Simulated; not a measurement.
# C2H7B2Cl at 8 levels of theory: results, times and hardware

C2H7B2Cl (SMILES BBCCCl) has 12 atoms, and is taken here as neutral and with spin multiplicity 1. A run at the CCSD(T)/def2-TZVPP level (264 basis functions) needed 2.3 min, on 4 threads of an Arm Neoverse V1.

Neighbour distances include: C–Cl 1.79 Å, C–C 1.51 Å, B–C 1.57 Å, B–B 1.64 Å. Single points, run with an electronic-structure code. Each one ran with 4 threads of an Arm Neoverse V1.

| Method | Basis | Energy (hartree) | Correlation energy (hartree) | HOMO–LUMO gap (eV) | Dipole (D) | Wall time | Notes |
| --- | --- | --- | --- | --- | --- | --- | --- |
| PBE-D4 | def2-TZVPP (264 functions) | −589.94371 | – | 4.08 | 1.40 | 2.5 s | also forces |
| r²SCAN-D4 | def2-TZVPP (264 functions) | −590.21349 | – | 4.75 | 1.57 | 4.7 s | also forces |
| B3LYP-D4 | def2-TZVPP (264 functions) | −590.37818 | – | 5.97 | 1.55 | 4.7 s | also forces |
| PBE0-D4 | def2-TZVPP (264 functions) | −590.01179 | – | 6.44 | – | 2.8 s |  |
| ωB97X-V | def2-TZVPP (264 functions) | −590.23230 | – | 11.08 | – | 8.0 s |  |
| B2PLYP | def2-TZVPP (264 functions) | −590.06691 | – | – | – | 5.5 s | 9 frozen orbitals |
| MP2 | def2-QZVPP (508 functions) | −589.49799 | −0.78511 | – | – | 23 s | 9 frozen orbitals |
| CCSD(T) | def2-TZVPP (264 functions) | −589.52135 | −0.82743 | – | – | 2.3 min | 9 frozen orbitals |

On like hardware and at like settings, r²SCAN-D4/def2-TZVPP took about 1.9 times as long as PBE-D4/def2-TZVPP, and B3LYP-D4/def2-TZVPP about 1.9 times. No ratio to PBE-D4/def2-TZVPP is drawn for the other higher levels, since the runs differ in settings.

The CCSD(T)/def2-TZVPP run was launched with `dft run in.yaml --threads 4 --pin off --events-out ev --progress --plain --max-ram 10444MiB`.

Times are wall-clock times, each measured once on a host shared with other jobs, which makes it rough. The times of the program are those of a development build of December 2026. Unless noted, its times include a search for a lower state from other starts. Results belong to these settings; their convergence is not shown here.
